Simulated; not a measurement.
# C4H7F3OS: results and run times by method

C4H7F3OS (SMILES CC(OC(F)F)SCF) has 16 atoms, and is taken here as neutral and with spin multiplicity 1. A run at the r²SCAN-D4/def2-SVP level (165 basis functions) took 2.3 s, on 4 threads of an Arm Neoverse V2. Every run below took under ten seconds.

Neighbour distances include: C–S 1.81 to 1.85 Å, C–F 1.33 to 1.36 Å, C–O 1.36 to 1.41 Å, C–C 1.52 Å. Single points, run with an electronic-structure code. Hardware for each run: 4 threads of an Arm Neoverse V2.

| Method | Basis | Energy (hartree) | Wall time | Notes |
| --- | --- | --- | --- | --- |
| r²SCAN-D4 | def2-SVP (165 functions) | −928.76632 | 2.3 s | no search from other starts |
| HF | STO-3G (56 functions) | −914.83798 | 0.24 s |  |

No ratio is drawn from the two times, since the runs differ in settings.

The r²SCAN-D4/def2-SVP run was launched with `dft run input.yaml --threads 4 --pin off --max-ram 7830MiB --events-out events.jsonl --progress --plain --runs-dir runs`.

Times are wall-clock times, each measured once on a shared host, where other jobs can slow it. The program was a development build of December 2026, and later builds may differ in speed. Unless noted, its times include a search for a lower state from other starts. Results belong to these settings; their convergence is not shown here.
